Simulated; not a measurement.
# What PBE and r²SCAN cost for B3C2

The system is a crystal of composition B3C2. A run at the r²SCAN level (10 atoms, 16×16×16 k mesh) took 2.9 min, on 1 thread of an Intel Xeon at 2.5 GHz (Skylake/Cascade Lake). Every run below took under five minutes.

Starting cell: 10 atoms, space group I-4m2, edges of 10.429 Å, angles of 164.2°, 164.2° and 22.4°, 8.37 Å³ per atom. Relaxation of cell and atoms, computed with an electronic-structure code. Settings: plane waves to 420 eV with PAW; an 8×8×8 k mesh; no spin polarisation. PBE took 3.1 min on 1 thread of an Intel Xeon at 2.5 GHz (Skylake/Cascade Lake). Result: relaxed volume 7.14 Å³/atom, no gap.

Another cell: 10 atoms, space group I-4m2, edges of 9.798 Å, angles of 164°, 164° and 22.7°, 7.13 Å³ per atom. Single point with forces and stress, computed with an electronic-structure code. Settings: plane waves to 500 eV with PAW; a 16×16×16 k mesh; no spin polarisation. r²SCAN took 2.9 min on 1 thread of an Intel Xeon at 2.5 GHz (Skylake/Cascade Lake). Result: no gap, pressure −1.2 GPa, largest force 0.184 eV/Å.

The r²SCAN run was launched with `dft run input.yaml --threads 1 --pin off --max-ram 2560MiB --backend cpu --events-out ev --progress --plain --runs-dir out`.

Each time is the wall time of a single run on a shared host, where other jobs can slow it. The times of the program are those of a development build of December 2026. The results hold for the settings shown, and need not be converged.
